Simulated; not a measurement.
# The cost of calculations on C8Hf

C8Hf has 9 atoms, and is taken here with a charge of −1 and with spin multiplicity 2. A run at the RPA@PBE/def2-TZVPD level (339 basis functions) finished in 52 s, on 4 threads of an Arm Neoverse N1, building on an earlier run. Every run below took under five minutes.

Neighbour distances: Hf–C 2.20 to 2.79 Å, C–C 1.28 to 1.39 Å. Single points, computed with an electronic-structure code. Settings: def2-TZVPD (339 functions); unrestricted; no search from other starts; core potential; started from an earlier run. Hardware for each run: 4 threads of an Arm Neoverse N1.

| Method | Energy (hartree) | Correlation energy (hartree) | Wall time | Notes |
| --- | --- | --- | --- | --- |
| BLYP-D4 | −352.64057 | – | 21 s |  |
| PBE-D4 | −352.37728 | – | 23 s | also forces |
| r²SCAN-D4 | −352.56608 | – | 99 s |  |
| HSE06-D4 | −352.30907 | – | 50 s |  |
| LC-ωPBE | −352.41055 | – | 84 s |  |
| PBE0-D4 | −352.32553 | – | 49 s |  |
| MP2 | −351.64339 | −1.42712 | 70 s | 8 frozen orbitals |
| RPA@PBE | −352.35975 | −2.26099 | 52 s | 8 frozen orbitals |

No ratio to PBE-D4 is drawn for the higher levels, since the runs differ in settings. ⟨S²⟩ of the unrestricted determinant reaches 1.89, against 0.75 for a pure spin state.

The RPA@PBE run was launched with `dft run in.yaml --threads 4 --pin off --events-out ev --progress --plain --max-ram 4787MiB`.

Times are wall-clock times, each measured once on a shared host, where other jobs can slow it. The times of the program are those of a development build of December 2026. The results hold for the settings shown, and need not be converged.
